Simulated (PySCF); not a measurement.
# Timings for C2H3LaO2: BP86, B3LYP and more

C2H3LaO2 has 8 atoms, and is taken here with a charge of +2 and with spin multiplicity 1. A run at the B3LYP level (104 basis functions) took 8.7 s in PySCF, on 2 threads of an Arm Neoverse N1, building on an earlier run.

Neighbour distances include: La–O 2.25 Å, La–C 2.69 Å, C–O 1.31 to 1.32 Å, C–C 1.47 Å. Single points with forces, computed with PySCF 2.14.0. Settings: La lcecp-1-SVP with ECP46, O def2-SVP, C def2-SVP, H def2-SVP (104 functions); density fitting; started from an earlier run. Each one ran with 2 threads of an Arm Neoverse N1.
- BP86: 10 s; energy −259.39386 hartree, HOMO–LUMO gap 3.95 eV
- HF: 4.4 s; energy −257.70002 hartree, HOMO–LUMO gap 12.94 eV
- B3LYP: 8.7 s; energy −259.33722 hartree, HOMO–LUMO gap 5.60 eV
- PBE0: 8.8 s; energy −259.07698 hartree, HOMO–LUMO gap 6.19 eV

No ratio to BP86 is drawn for B3LYP or PBE0, because of a start from an earlier run.

The B3LYP run was launched with `OMP_NUM_THREADS=2 python run.py`.

Times are wall-clock times, each measured once on a shared host, where other jobs can slow it. Results belong to these settings; their convergence is not shown here.
